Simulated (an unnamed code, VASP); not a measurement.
# Zn2S2: results and run times by method

The system is a slab of composition Zn2S2. A run at the HSE06-D3(BJ) level (4 atoms, 6×6×1 k mesh) needed 42 min in VASP, with 1 MPI rank on an AMD EPYC (Zen 5).

Cell: 4 atoms, edges of 3.946, 3.946 and 30.000 Å, angles of 90°. Single points with forces and stress, computed with VASP 6.6.1. Settings: a 6×6×1 k mesh; no spin polarisation.

| Method | Basis | Gap (eV) | Largest force (eV/Å) | Wall time | Hardware | Notes |
| --- | --- | --- | --- | --- | --- | --- |
| PBE-D3(BJ) | PAW (S, Zn), 400 eV | 2.93 | 0.028 | 1.7 min | 1 MPI rank, AMD EPYC (Zen 5) |  |
| r²SCAN | PAW (S, Zn), 440 eV | 3.42 | 0.245 | 8.0 min | 1 MPI rank, AMD EPYC (Zen 4) |  |
| HSE06-D3(BJ) | PAW (S, Zn), 400 eV | 4.22 | 0.246 | 42 min | 1 MPI rank, AMD EPYC (Zen 5) | also fields on a grid |

No ratio to PBE-D3(BJ) is drawn for r²SCAN or HSE06-D3(BJ), since the runs differ in hardware or settings. The gap is 1.29 eV wider with HSE06-D3(BJ) than with PBE-D3(BJ). The times of r²SCAN and HSE06-D3(BJ) include a first step with PBE, which took 1.8 min and 88 s.

The cell is the same as above. Single points with forces, stress, bands on a path and populations, computed with the unnamed code. Settings: a 6×6×1 k mesh; no spin polarisation. Each one ran with 2 threads of an Arm Neoverse V2.

| Method | Basis | Gap (eV) | Largest force (eV/Å) | Notes |
| --- | --- | --- | --- | --- |
| PBE-D3(BJ) | PAW, 420 eV | 2.92 | 0.000 | also DOS, Bader charges and fields on a grid |
| r²SCAN | PAW, 500 eV | 3.42 | 0.262 |  |
| HSE06-D3(BJ) | PAW, 420 eV | 4.24 | 0.269 | also fields on a grid |

No ratio to PBE-D3(BJ) is drawn for r²SCAN or HSE06-D3(BJ), since the runs differ in settings. The gap is 1.32 eV wider with HSE06-D3(BJ) than with PBE-D3(BJ).

Each step of the HSE06-D3(BJ) (VASP) run was launched with `mpirun -np 1 vasp_std > vasp.out`.

Each time is the wall time of a single run on a shared host, where other jobs can slow it. Gaps lie between the cell's highest filled and lowest empty level on the k mesh. Results belong to these settings; their convergence is not shown here.
